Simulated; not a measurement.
# Timings for Al32O48Cl: PBE, HSE06 and more

The system is a supercell of composition Al32O48Cl with a charge of −1 per cell. A run at the HSE06 level (81 atoms, 1×1×1 k mesh) needed 17 s, on one NVIDIA H100 GPU and 4 threads of an AMD EPYC 7R13 (Zen 3), building on an earlier run. Every run below took under a minute.

Cell: 81 atoms, edges of 10.361 Å, angles of 55.3°, 8.65 Å³ per atom. Single points with forces, computed with an electronic-structure code. Settings: a 1×1×1 k mesh; no spin polarisation. Hardware for each run: one NVIDIA H100 GPU and 4 threads of an AMD EPYC 7R13 (Zen 3).
- PBE (plane waves to 420 eV with PAW (an earlier set); started from an earlier run): 3.8 s; gap 4.33 eV, largest force 0.007 eV/Å
- r²SCAN (plane waves to 500 eV with PAW (an earlier set)): 5.8 s; gap 5.14 eV, largest force 0.153 eV/Å
- HSE06 (plane waves to 420 eV with PAW (an earlier set); started from an earlier run; also populations and analysis of states): 17 s; gap 6.08 eV, largest force 0.193 eV/Å

No ratio to PBE is drawn for r²SCAN or HSE06, since the runs differ in settings. The gap is 1.75 eV wider with HSE06 than with PBE.

Each time is the wall time of a single run on a shared host, where other jobs can slow it. Other jobs may have used the GPU too. The program was a development build of December 2026, and later builds may differ in speed. Gaps lie between the cell's highest filled and lowest empty level on the k mesh. The 1×1×1 mesh is coarse, and a denser one would cost more. The results hold for the settings shown, and need not be converged.
